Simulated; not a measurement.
# What HF and r²SCAN cost for CH4AlNSn

CH4AlNSn has 8 atoms, and is taken here as neutral and with spin multiplicity 1. A run at the r²SCAN-D4/def2-SVP level (92 basis functions) took 6.0 s, on 1 thread of an AMD EPYC (Zen 3).

Neighbour distances include: Sn–C 2.29 Å, Al–N 1.76 Å, C–N 1.26 Å, Sn–H 1.81 Å. Single points, run with an electronic-structure code. Each run used 1 thread of an AMD EPYC (Zen 3).

| Method | Basis | Energy (hartree) | Wall time | Notes |
| --- | --- | --- | --- | --- |
| r²SCAN-D4 | def2-SVP (92 functions) | −551.76468 | 6.0 s | no search from other starts; core potential |
| HF | STO-3G (50 functions) | −6295.67263 | 2.4 s |  |

No ratio is drawn from the two times, since the runs differ in settings.

The r²SCAN-D4/def2-SVP run was launched with `dft run input.yaml --threads 1 --pin off --max-ram 2610MiB --events-out events.jsonl --progress --plain --runs-dir runs`.

Each time is the wall time of a single run on a shared host, where other jobs can slow it. The times of the program are those of a development build of December 2026. Unless noted, its times include a search for a lower state from other starts. The results hold for the settings shown, and need not be converged.
